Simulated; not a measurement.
# RhCu3: results and run times by method

The system is a crystal of composition RhCu3. A relaxation of cell and atoms at the r²SCAN level (4 atoms, 6×6×6 k mesh) took 13 s, on 1 thread of a virtual AMD Turin (Zen 5). Every run below took under a minute.

Starting cell: 4 atoms, space group Fm-3m, edges of 4.190 Å, angles of 60°, 13.01 Å³ per atom. Relaxations of cell and atoms, computed with an electronic-structure code. Settings: no spin polarisation.
- PBE (plane waves to 420 eV with PAW; 10×10×10 mesh; also fields on a grid): 14 s on 1 thread of an Intel Xeon 6975P-C (Granite Rapids); relaxed volume 12.65 Å³/atom, gap 0.02 eV
- r²SCAN (plane waves to 500 eV with PAW; 6×6×6 mesh): 13 s on 1 thread of a virtual AMD Turin (Zen 5); relaxed volume 12.18 Å³/atom, gap 0.12 eV

No ratio is drawn from the two times, since the runs differ in hardware and settings.

The r²SCAN run was launched with `dft run input.yaml --threads 1 --pin off --max-ram 3072MiB --backend cpu --events-out ev --progress --plain --runs-dir out`.

Times are wall-clock times, each measured once on a host shared with other jobs, which makes it rough. The program was a development build of December 2026, and later builds may differ in speed. Gaps are read on the k mesh, which can miss the band edges. The results hold for the settings shown, and need not be converged.
